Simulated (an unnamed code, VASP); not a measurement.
# LiBH4: results and run times by method

The system is a crystal of composition LiBH4. A relaxation of cell and atoms at the r²SCAN+rVV10 level (12 atoms, 6×6×6 k mesh) took 46 s in the unnamed code, on 4 threads of an AMD EPYC 9R45 (Zen 5).

Starting cell: 12 atoms, space group P2_1/m, edges of 4.353, 5.037 and 4.581 Å, angles of 94.5°, 90° and 90°, 8.34 Å³ per atom. Relaxation of cell and atoms, computed with the unnamed code. Settings: plane waves to 500 eV with PAW; a 6×6×6 k mesh; no spin polarisation. r²SCAN+rVV10 took 46 s on 4 threads of an AMD EPYC 9R45 (Zen 5). Result: relaxed volume 8.12 Å³/atom, gap 6.92 eV.

The cell is the same as at the start above. Single point with forces and stress, run with VASP 6.6.1. Settings: plane waves to 750 eV with PAW (B, H, Li_sv); a 6×6×4 k mesh; no spin polarisation; PBEsol. Result: gap 6.22 eV, pressure 0.0 GPa, largest force 0.014 eV/Å.

The r²SCAN+rVV10 run was launched with `dft run input.yaml --threads 4 --pin off --max-ram 4608MiB --backend cpu --events-out ev --progress --plain --runs-dir out`.

Each time is the wall time of a single run on a host shared with other jobs, which makes it rough. The times of the unnamed code are those of a development build of December 2026. Gaps are read on the k mesh, which can miss the band edges. The results hold for the settings shown, and need not be converged.
